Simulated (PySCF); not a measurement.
How long does PBE0 take for C5H9AsO2?

C5H9AsO2 (SMILES O=C(O)C1CC[AsH]C1) has 17 atoms, and is taken here as neutral and with spin multiplicity 1. An NMR calculation at the PBE0/pcSseg-1 level (205 basis functions) needed 33 s in PySCF, on 1 thread of an Arm Neoverse V1. Every run below took under a minute.

Neighbour distances include: C–As 1.98 to 2.00 Å, C–O 1.20 to 1.34 Å, C–C 1.51 to 1.53 Å, As–H 1.53 Å. NMR calculations, computed with PySCF 2.14.0 (with in-house routines). Settings: pcSseg-1 (205 functions); density fitting. Each run used 1 thread of an Arm Neoverse V1.

Method    Mean C shielding (ppm)  Mean H shielding (ppm)  HOMO–LUMO gap (eV)  Wall time  Notes
PBE0      120.8                   28.81                   7.06                33 s       also field gradients
mPW1PW91  119.8                   28.86                   7.07                31 s

No cost ratio is given, since the runs differ in settings.

Each time is the wall time of a single run on a shared host, where other jobs can slow it. The results hold for the settings shown, and need not be converged.
